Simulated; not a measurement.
What PBE and CCSDT(Q) cost for NiS

NiS has 2 atoms, and is taken here with a charge of +1 and with spin multiplicity 4, which need not be its ground state. A run at the CCSDT(Q)/def2-SVP level (49 basis functions) took 3.6 min, on 1 thread of an Arm Neoverse N1. Every run below took under five minutes.

Neighbour distances: Ni–S 2.11 Å. Single points, run with an electronic-structure code. Settings: unrestricted. Each run used 1 thread of an Arm Neoverse N1.

Method    Basis                    Energy (hartree)  Correlation energy (hartree)  Wall time  Notes
PBE       def2-SVP (49 functions)  −1905.43541       –                             26 s
r²SCAN    def2-SVP (49 functions)  −1905.80701       –                             56 s
HF        def2-SVP (49 functions)  −1903.76946       –                             17 s
B3LYP     def2-SVP (49 functions)  −1905.90004       –                             8.5 s
HSE06     def2-SVP (49 functions)  −1905.45265       –                             9.5 s
ωB97M-V   def2-SVP (49 functions)  −1905.73425       –                             30 s
B2PLYP    def2-SVP (49 functions)  −1905.38042       –                             18 s       14 frozen orbitals
MP2       cc-pVDZ (61 functions)   −1904.70716       −0.57309                      48 s       10 frozen orbitals; also forces
RPA@PBE   def2-SVP (49 functions)  −1904.25492       −0.62641                      28 s       14 frozen orbitals
CCSD(T)   def2-SVP (49 functions)  −1904.10517       −0.36355                      1.8 min    14 frozen orbitals
BCCD(T)   def2-SVP (49 functions)  −1904.21180       −0.47017                      2.6 min    10 frozen orbitals
CCSDT(Q)  def2-SVP (49 functions)  −1904.11164       −0.37000                      3.6 min    14 frozen orbitals

No ratio to PBE/def2-SVP is drawn for the higher levels, because of different settings or searches for a lower state. Some correlated runs don't start from the lowest Hartree–Fock determinant. CCSDT(Q)/def2-SVP lies 6.47 millihartree below CCSD(T)/def2-SVP. The T1 diagnostic reaches 0.078, so coupled cluster is less dependable here than usual.

The CCSDT(Q)/def2-SVP run was launched with:
    dft run in.yaml --threads 1 --pin off --events-out ev --progress --plain --max-ram 2393MiB

Each time is the wall time of a single run on a shared host, where other jobs can slow it. The times of the program are those of a development build of December 2026. Unless noted, its times include a search for a lower state from other starts. Results belong to these settings; their convergence is not shown here.
